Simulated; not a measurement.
# C2H9GaOS at 11 levels of theory: results, times and hardware

C2H9GaOS has 14 atoms, and is taken here as neutral and with spin multiplicity 1. A run at the CCSD(T)/def2-SVP level (137 basis functions) needed 25 s, on 4 threads of an Arm Neoverse V1.

Neighbour distances include: Ga–S 2.28 Å, Ga–O 2.22 Å, Ga–C 1.97 Å, S–H 1.34 Å. Single points, computed with an electronic-structure code. Each one ran with 4 threads of an Arm Neoverse V1.

| Method | Basis | Energy (hartree) | Correlation energy (hartree) | HOMO–LUMO gap (eV) | Dipole (D) | Wall time | Notes |
| --- | --- | --- | --- | --- | --- | --- | --- |
| BLYP-D4 | def2-TZVPP (309 functions) | −2480.06334 | – | 4.81 | – | 5.0 s |  |
| revPBE-D4 | def2-TZVPP (309 functions) | −2479.81066 | – | 5.04 | – | 4.6 s |  |
| B97M-V | def2-TZVPP (309 functions) | −2479.55438 | – | 5.55 | – | 18 s |  |
| r²SCAN-D4 | def2-TZVPP (309 functions) | −2479.92565 | – | 5.90 | 2.70 | 11 s | also forces |
| HSE06-D4 | def2-TZVPP (309 functions) | −2479.46477 | – | 6.29 | – | 10 s |  |
| PBE0-D4 | def2-TZVPP (309 functions) | −2479.48229 | – | 7.06 | – | 8.5 s |  |
| r²SCANh-D4 | def2-TZVPP (309 functions) | −2479.90617 | – | 6.60 | – | 13 s |  |
| B2PLYP | def2-TZVPP (309 functions) | −2479.42523 | – | – | – | 15 s | 17 frozen orbitals |
| MP2 | def2-TZVPP (309 functions) | −2477.79990 | −1.04022 | – | – | 11 s | 17 frozen orbitals |
| RPA@PBE | def2-TZVPP (309 functions) | −2478.37773 | −1.69054 | – | – | 13 s | 17 frozen orbitals |
| CCSD(T) | def2-SVP (137 functions) | −2477.11269 | −0.92259 | – | – | 25 s | 17 frozen orbitals |

No ratio to BLYP-D4/def2-TZVPP is drawn for the higher levels, because of different settings or possibly different loads on the hosts.

The CCSD(T)/def2-SVP run was launched with `dft run in.yaml --threads 4 --pin off --events-out ev --progress --plain --max-ram 11315MiB`.

Each time is the wall time of a single run on a shared host, where other jobs can slow it. The program was a development build of December 2026, and later builds may differ in speed. Unless noted, its times include a search for a lower state from other starts. The results hold for the settings shown, and need not be converged.
